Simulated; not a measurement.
# Timings for CaPbI4: PBEsol and r²SCAN

The system is a crystal of composition CaPbI4. A relaxation of cell and atoms at the r²SCAN+rVV10 level (6 atoms, 4×4×4 k mesh) took 91 s, on 2 threads of an Arm Neoverse V2. Every run below took under ten minutes.

Starting cell: 6 atoms, space group I-4, edges of 6.791 Å, angles of 111.5°, 111.5° and 105.4°, 40.03 Å³ per atom. Relaxation of cell and atoms, computed with an electronic-structure code. Settings: plane waves to 500 eV with PAW; a 4×4×4 k mesh; no spin polarisation. r²SCAN+rVV10 took 91 s on 2 threads of an Arm Neoverse V2. Result: relaxed volume 40.98 Å³/atom, gap 2.26 eV.

Starting cell: 6 atoms, space group P1, edges of 6.801, 6.800 and 6.874 Å, angles of 111.9°, 111.8° and 105°, 40.51 Å³ per atom. Relaxation of cell and atoms, computed with an electronic-structure code. Further output: fields on a grid. Settings: plane waves to 420 eV with PAW; a 4×4×4 k mesh; no spin polarisation. PBEsol took 4.9 min on 2 threads of an Arm Neoverse V2. Result: relaxed volume 43.64 Å³/atom, gap 1.93 eV.

The r²SCAN+rVV10 run was launched with `dft run input.yaml --threads 2 --pin off --max-ram 2211MiB --backend cpu --events-out ev --progress --plain --runs-dir out`.

Times are wall-clock times, each measured once on a host shared with other jobs, which makes it rough. The program was a development build of December 2026, and later builds may differ in speed. Gaps are read on the k mesh, which can miss the band edges. Results belong to these settings; their convergence is not shown here.
